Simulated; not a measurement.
# How long does CCSD(T) take for CH4OSSi?

CH4OSSi (SMILES O[SiH]1CS1) has 8 atoms, and is taken here as neutral and with spin multiplicity 1. A run at the CCSD(T)/def2-TZVPP level (202 basis functions) finished in 54 s, on 2 threads of an Arm Neoverse V2. Every run below took under a minute.

Neighbour distances include: Si–S 2.08 Å, Si–O 1.63 Å, C–S 1.89 Å, Si–C 1.83 Å. Single points, computed with an electronic-structure code. Each run used 2 threads of an Arm Neoverse V2.

| Method | Basis | Energy (hartree) | Correlation energy (hartree) | HOMO–LUMO gap (eV) | Dipole (D) | Wall time | Notes |
| --- | --- | --- | --- | --- | --- | --- | --- |
| LDA | def2-TZVPP (202 functions) | −800.10638 | – | 5.02 | – | 1.3 s |  |
| BLYP-D4 | def2-TZVPP (202 functions) | −803.52033 | – | 4.99 | – | 2.0 s |  |
| B97M-V | def2-TZVPP (202 functions) | −803.35174 | – | 5.68 | – | 9.0 s |  |
| r²SCAN-D4 | def2-TZVPP (202 functions) | −803.43601 | – | 5.66 | 1.52 | 4.6 s | also forces |
| HSE06-D4 | def2-TZVPP (202 functions) | −803.14366 | – | 6.48 | – | 3.4 s |  |
| PBE0-D4 | def2-TZVPP (202 functions) | −803.16360 | – | 7.26 | – | 2.7 s |  |
| ωB97X-V | def2-TZVPP (202 functions) | −803.40190 | – | 11.70 | – | 8.0 s |  |
| B2PLYP | def2-TZVPP (202 functions) | −803.21426 | – | – | – | 4.9 s | 12 frozen orbitals |
| MP2 | def2-QZVPP (374 functions) | −802.42837 | −0.75523 | – | – | 15 s | 12 frozen orbitals |
| RPA@PBE | def2-TZVPP (202 functions) | −802.73988 | −1.14291 | – | – | 4.1 s | 12 frozen orbitals |
| CCSD(T) | def2-TZVPP (202 functions) | −802.41177 | −0.76445 | – | – | 54 s | 12 frozen orbitals |

With matching settings and hardware, B2PLYP/def2-TZVPP took about 3.8 times as long as LDA/def2-TZVPP, RPA@PBE/def2-TZVPP about 3.2 times and CCSD(T)/def2-TZVPP about 41 times. No ratio to LDA/def2-TZVPP is drawn for r²SCAN-D4/def2-TZVPP or MP2/def2-QZVPP, since the runs differ in settings.

The CCSD(T)/def2-TZVPP run was launched with `dft run in.yaml --threads 2 --pin off --events-out ev --progress --plain --max-ram 4352MiB`.

Each time is the wall time of a single run on a host shared with other jobs, which makes it rough. The times of the program are those of a development build of December 2026. Unless noted, its times include a search for a lower state from other starts. The results hold for the settings shown, and need not be converged.
